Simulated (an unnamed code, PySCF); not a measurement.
# C4H7BBrN: results and run times by method

C4H7BBrN (SMILES BrBN1C=CCC1) has 14 atoms, and is taken here as neutral and with spin multiplicity 1. A run at the CCSD(T)/def2-SVP level (151 basis functions) finished in 44 s in the unnamed code, on 4 threads of an Arm Neoverse V1.

Neighbour distances include: B–Br 1.94 Å, C–N 1.41 to 1.48 Å, C–C 1.34 to 1.55 Å, B–N 1.39 Å. Single points, computed with the unnamed code. Each one ran with 4 threads of an Arm Neoverse V1.

| Method | Basis | Energy (hartree) | Correlation energy (hartree) | Wall time | Notes |
| --- | --- | --- | --- | --- | --- |
| MP2 | def2-TZVPP (332 functions) | −2808.47045 | −1.23188 | 11 s | 15 frozen orbitals |
| CCSD(T) | def2-SVP (151 functions) | −2807.77304 | −1.10496 | 44 s | 15 frozen orbitals |

No ratio is drawn from the two times, since the runs differ in settings.

Another geometry was used too. Neighbour distances include: B–Br 1.89 Å, C–N 1.40 to 1.47 Å, B–N 1.38 Å, C–C 1.33 to 1.54 Å. TDDFT calculation with polarisability, computed with PySCF 2.14.0 (with in-house routines). Settings: def2-SVPD (217 functions); density fitting; PBE0 (6 singlets and 2 triplets). Result: lowest singlet excitation 5.33 eV, HOMO–LUMO gap 5.95 eV.

Another geometry was used too. Neighbour distances include: B–Br 1.89 Å, C–N 1.40 to 1.47 Å, C–C 1.33 to 1.54 Å, B–N 1.38 Å. Single point, run with the unnamed code. Settings: def2-SVP (151 functions); no search from other starts. r²SCAN-D4 took 2.8 s on 4 threads of an Arm Neoverse V1. Result: energy −2809.81764 hartree.

The CCSD(T)/def2-SVP run was launched with `dft run input.yaml --threads 4 --pin off --max-ram 7830MiB --events-out events.jsonl --progress --plain --runs-dir runs`.

Times are wall-clock times, each measured once on a host shared with other jobs, which makes it rough. The unnamed code was a development build of December 2026, and later builds may differ in speed. Unless noted, its times include a search for a lower state from other starts. Results belong to these settings; their convergence is not shown here.
